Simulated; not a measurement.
# The cost of calculations on C5H5BClN

C5H5BClN (SMILES Bc1ncccc1Cl) has 13 atoms, and is taken here as neutral and with spin multiplicity 1. A run at the r²SCAN-D4/def2-SVP level (141 basis functions) needed 1.9 s, on 2 threads of an Intel Xeon 6975P-C (Granite Rapids). Every run below took under ten seconds.

Neighbour distances include: C–Cl 1.72 Å, C–N 1.31 to 1.34 Å, C–C 1.38 to 1.41 Å, B–C 1.56 Å. Single points, run with an electronic-structure code. Each one ran with 2 threads of an Intel Xeon 6975P-C (Granite Rapids).

| Method | Basis | Energy (hartree) | HOMO–LUMO gap (eV) | Wall time | Notes |
| --- | --- | --- | --- | --- | --- |
| r²SCAN-D4 | def2-SVP (141 functions) | −732.77300 | 2.99 | 1.9 s | no search from other starts |
| HF | STO-3G (49 functions) | −722.58218 | – | 0.24 s |  |

No cost ratio is given, since the runs differ in settings.

The r²SCAN-D4/def2-SVP run was launched with `dft run input.yaml --threads 2 --pin off --max-ram 5220MiB --events-out events.jsonl --progress --plain --runs-dir runs`.

Each time is the wall time of a single run on a host shared with other jobs, which makes it rough. The times of the program are those of a development build of December 2026. Unless noted, its times include a search for a lower state from other starts. Results belong to these settings; their convergence is not shown here.
